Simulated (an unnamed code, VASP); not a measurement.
# MgAu2Se2 at 2 levels of theory: results, times and hardware

The system is a crystal of composition MgAu2Se2. A relaxation of cell and atoms at the r²SCAN+rVV10 level (5 atoms, 6×6×4 k mesh) needed 46 s in the unnamed code, on 2 threads of an Intel Xeon 6975P-C (Granite Rapids).

Starting cell: 5 atoms, space group P-3m1, edges of 4.106, 4.106 and 7.022 Å, angles of 90°, 90° and 120°, 20.51 Å³ per atom. Relaxation of cell and atoms, computed with the unnamed code. Settings: plane waves to 500 eV with PAW; a 6×6×4 k mesh; no spin polarisation. r²SCAN+rVV10 took 46 s on 2 threads of an Intel Xeon 6975P-C (Granite Rapids). Result: relaxed volume 20.73 Å³/atom, no gap.

The cell is the same as at the start above. Single point with forces and stress, run with VASP 6.6.1. Settings: plane waves to 600 eV with PAW (Au, Mg, Se); a 6×6×4 k mesh; no spin polarisation; PBEsol with 1 MPI rank on an AMD EPYC (Zen 5). Result: no gap, pressure 0.0 GPa.

The r²SCAN+rVV10 run was launched with `dft run input.yaml --threads 2 --pin off --max-ram 2211MiB --backend cpu --events-out ev --progress --plain --runs-dir out`.

Times are wall-clock times, each measured once on a shared host, where other jobs can slow it. The times of the unnamed code are those of a development build of December 2026. The results hold for the settings shown, and need not be converged.
